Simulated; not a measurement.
# BH3Cl: results and run times by method

BH3Cl has 5 atoms, and is taken here as neutral and with spin multiplicity 2. A geometry optimisation at the PBE0-D4/def2-SVP level (47 basis functions) needed 6.0 s, on 1 thread of an Intel Xeon 6975P-C (Granite Rapids). Every run below took under a minute.

Neighbour distances at the start: B–Cl 1.74 Å, B–H 1.20 Å. No bond of normal length joins BH2Cl and H, which come within 1.86 Å. Geometry optimisation, run with an electronic-structure code. Settings: def2-SVP (47 functions); unrestricted. PBE0-D4 took 6.0 s on 1 thread of an Intel Xeon 6975P-C (Granite Rapids). Result: energy −486.41052 hartree, dipole 0.41 D.

Neighbour distances at the start: B–Cl 1.82 Å, B–H 1.21 Å. No bond of normal length joins BH2Cl and H, which come within 2.57 Å. Geometry optimisation, run with an electronic-structure code. Settings: def2-SVP (47 functions); unrestricted. PBE took 11 s on 1 thread of an Arm Neoverse V1. Result: energy −486.35809 hartree, dipole 0.21 D.

The PBE0-D4 run was launched with `dft run input.yaml --threads 1 --pin off --max-ram 2048MiB --backend cpu --events-out ev --progress --plain --runs-dir out`.

Times are wall-clock times, each measured once on a host shared with other jobs, which makes it rough. The program was a development build of December 2026, and later builds may differ in speed. Unless noted, its times include a search for a lower state from other starts. Results belong to these settings; their convergence is not shown here.
